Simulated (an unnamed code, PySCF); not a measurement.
# The cost of calculations on C3H8BN

C3H8BN (SMILES NBC1CC1) has 13 atoms, and is taken here as neutral and with spin multiplicity 1.

Neighbour distances include: B–N 1.39 Å, C–C 1.48 to 1.52 Å, B–C 1.55 Å, N–H 1.01 Å. NMR calculations, computed with PySCF 2.14.0 (with in-house routines). Settings: pcSseg-2 (292 functions); density fitting. Hardware for each run: 1 thread of an Arm Neoverse V2.

| Method | Mean C shielding (ppm) | Mean H shielding (ppm) | HOMO–LUMO gap (eV) | Wall time |
| --- | --- | --- | --- | --- |
| OPBE | 177.6 | 29.42 | 6.28 | 46 s |
| PBE | 173.0 | 29.40 | 6.14 | 44 s |
| B3LYP | 174.3 | 29.70 | 7.86 | 34 s |
| PBE0 | 179.2 | 29.52 | 8.33 | 34 s |
| ωB97X-D | 179.6 | 29.66 | 11.94 | 44 s |

At the same numerical settings on the same kind of machine, PBE0 took about 0.77 times as long as PBE. A ratio under one can come from fewer iterations or a quieter host.

Another geometry was used too. Neighbour distances include: C–C 1.49 to 1.53 Å, B–N 1.40 Å, B–C 1.56 Å, N–H 1.02 Å. Single points, run with the unnamed code. Each one ran with 2 threads of an Intel Xeon at 2.7 GHz.

| Method | Basis | Energy (hartree) | Correlation energy (hartree) | Notes |
| --- | --- | --- | --- | --- |
| MP2 | def2-TZVPP (267 functions) | −198.30991 | −0.82406 | 5 frozen orbitals |
| CCSD(T) | def2-SVP (110 functions) | −198.02050 | −0.75132 | 5 frozen orbitals |

Another geometry was used too. Neighbour distances include: C–C 1.49 to 1.51 Å, B–N 1.38 Å, B–C 1.56 Å, N–H 1.01 Å. Single point, computed with the unnamed code. Settings: def2-SVP (110 functions); no search from other starts. r²SCAN-D4 result: energy −198.48208 hartree.

The MP2/def2-TZVPP run was launched with `dft run input.yaml --threads 2 --pin off --max-ram 4350MiB --events-out events.jsonl --progress --plain --runs-dir runs`.

Times are wall-clock times, each measured once on a shared host, where other jobs can slow it. Results belong to these settings; their convergence is not shown here.
